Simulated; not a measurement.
# How long does r²SCAN take for LaNbO4?

The system is a crystal of composition LaNbO4. A run at the r²SCAN level (12 atoms, 6×6×6 k mesh) took 38 s, on 4 threads of an Arm Neoverse V1. Every run below took under five minutes.

Cell: 12 atoms, space group I4_1/a, edges of 7.014, 7.014 and 5.430 Å, angles of 112.8°, 112.8° and 113.6°, 14.43 Å³ per atom. Single points with forces, stress and populations, run with an electronic-structure code. Settings: a 6×6×6 k mesh; no spin polarisation. Hardware for each run: 4 threads of an Arm Neoverse V1.
- PBE (plane waves to 420 eV with PAW; also bands on a path, DOS and fields on a grid): 69 s; gap 4.15 eV, pressure 0.0 GPa, largest force 0.000 eV/Å
- PBEsol (plane waves to 420 eV with PAW): 17 s; gap 4.12 eV, pressure −5.1 GPa, largest force 0.109 eV/Å
- r²SCAN (plane waves to 500 eV with PAW; also fields on a grid): 38 s; gap 4.62 eV, pressure −2.8 GPa, largest force 0.230 eV/Å

No ratio to PBE is drawn for r²SCAN, since the runs differ in settings.

The r²SCAN run was launched with `dft run input.yaml --threads 4 --pin off --max-ram 8192MiB --backend cpu --events-out ev --progress --plain --runs-dir out`.

Each time is the wall time of a single run on a shared host, where other jobs can slow it. The times of the program are those of a development build of December 2026. Gaps are read on the k mesh, which can miss the band edges. The results hold for the settings shown, and need not be converged.
